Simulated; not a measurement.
# The cost of calculations on CH9GeNOSi2

CH9GeNOSi2 (SMILES O=C[SiH]([GeH3])N[SiH3]) has 15 atoms, and is taken here as neutral and with spin multiplicity 1. A run at the CCSD(T)/def2-SVP level (155 basis functions) needed 1.8 min, on 2 threads of an Intel Xeon at 2.5 GHz (Skylake/Cascade Lake). Every run below took under five minutes.

Neighbour distances include: Ge–Si 2.40 Å, Si–N 1.73 to 1.76 Å, Si–C 1.93 Å, C–O 1.21 Å. Single points, computed with an electronic-structure code. Hardware for each run: 2 threads of an Intel Xeon at 2.5 GHz (Skylake/Cascade Lake).

| Method | Basis | Energy (hartree) | Correlation energy (hartree) | Wall time | Notes |
| --- | --- | --- | --- | --- | --- |
| MP2 | def2-TZVPP (351 functions) | −2826.88083 | −1.10729 | 43 s | 22 frozen orbitals |
| CCSD(T) | def2-SVP (155 functions) | −2826.09831 | −1.00253 | 1.8 min | 22 frozen orbitals |

No ratio is drawn from the two times, since the runs differ in settings.

Another geometry was used too. Neighbour distances include: Ge–Si 2.34 Å, Si–N 1.73 to 1.74 Å, Si–C 1.92 Å, C–O 1.21 Å. Single point, computed with an electronic-structure code. Settings: def2-SVP (155 functions); no search from other starts. r²SCAN-D4 took 6.6 s on 2 threads of an Intel Xeon at 2.5 GHz (Skylake/Cascade Lake). Result: energy −2828.76539 hartree, HOMO–LUMO gap 3.12 eV.

The CCSD(T)/def2-SVP run was launched with `dft run input.yaml --threads 2 --pin off --max-ram 5220MiB --events-out events.jsonl --progress --plain --runs-dir runs`.

Each time is the wall time of a single run on a host shared with other jobs, which makes it rough. The times of the program are those of a development build of December 2026. Unless noted, its times include a search for a lower state from other starts. Results belong to these settings; their convergence is not shown here.
